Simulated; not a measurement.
# Si2NHCl at 3 levels of theory: results, times and hardware

Si2NHCl (SMILES [SiH-2][N+]#[Si]Cl) has 5 atoms, and is taken here with a charge of −1 and with spin multiplicity 1. A run at the CCSD(T)/def2-SVPD level (103 basis functions) took 19 s, on 1 thread of an Arm Neoverse N1. Every run below took under a minute.

Neighbour distances: Si–Cl 2.31 Å, Si–N 1.65 to 1.68 Å, Si–H 1.57 Å. Single points, run with an electronic-structure code. Hardware for each run: 1 thread of an Arm Neoverse N1.

| Method | Basis | Energy (hartree) | Correlation energy (hartree) | HOMO–LUMO gap (eV) | Wall time | Notes |
| --- | --- | --- | --- | --- | --- | --- |
| PBE0 | def2-TZVPD (178 functions) | −1094.22020 | – | 3.89 | 17 s | also forces |
| MP2 | def2-TZVPPD (201 functions) | −1093.12798 | −0.61491 | – | 15 s | 16 frozen orbitals |
| CCSD(T) | def2-SVPD (103 functions) | −1092.66211 | −0.56498 | – | 19 s | 16 frozen orbitals |

No ratio to PBE0/def2-TZVPD is drawn for MP2/def2-TZVPPD or CCSD(T)/def2-SVPD, since the runs differ in settings.

The CCSD(T)/def2-SVPD run was launched with `dft run input.yaml --threads 1 --pin off --max-ram 2610MiB --events-out events.jsonl --progress --plain --runs-dir runs`.

Each time is the wall time of a single run on a shared host, where other jobs can slow it. The times of the program are those of a development build of December 2026. Unless noted, its times include a search for a lower state from other starts. Results belong to these settings; their convergence is not shown here.
